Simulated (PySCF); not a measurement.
# Si2H5SeF at 2 levels of theory: results, times and hardware

Si2H5SeF (SMILES F[SiH2][Se][SiH3]) has 9 atoms, and is taken here as neutral and with spin multiplicity 1. An NMR calculation at the PBE0/cc-pVDZ level (102 basis functions) took 6.9 s in PySCF, on 1 thread of an Arm Neoverse V1. Every run below took under ten seconds.

Neighbour distances: Si–Se 2.27 to 2.30 Å, Si–F 1.61 Å, Si–H 1.45 to 1.46 Å. NMR calculations, run with PySCF 2.14.0 (with in-house routines). Settings: density fitting. Hardware for each run: 1 thread of an Arm Neoverse V1.

| Method | Basis | Mean H shielding (ppm) | HOMO–LUMO gap (eV) | Wall time |
| --- | --- | --- | --- | --- |
| BP86 | STO-3G (46 functions) | 30.68 | 6.40 | 4.8 s |
| PBE0 | cc-pVDZ (102 functions) | 26.55 | 6.62 | 6.9 s |

No cost ratio is given, since the runs differ in settings.

Each time is the wall time of a single run on a host shared with other jobs, which makes it rough. The results hold for the settings shown, and need not be converged.
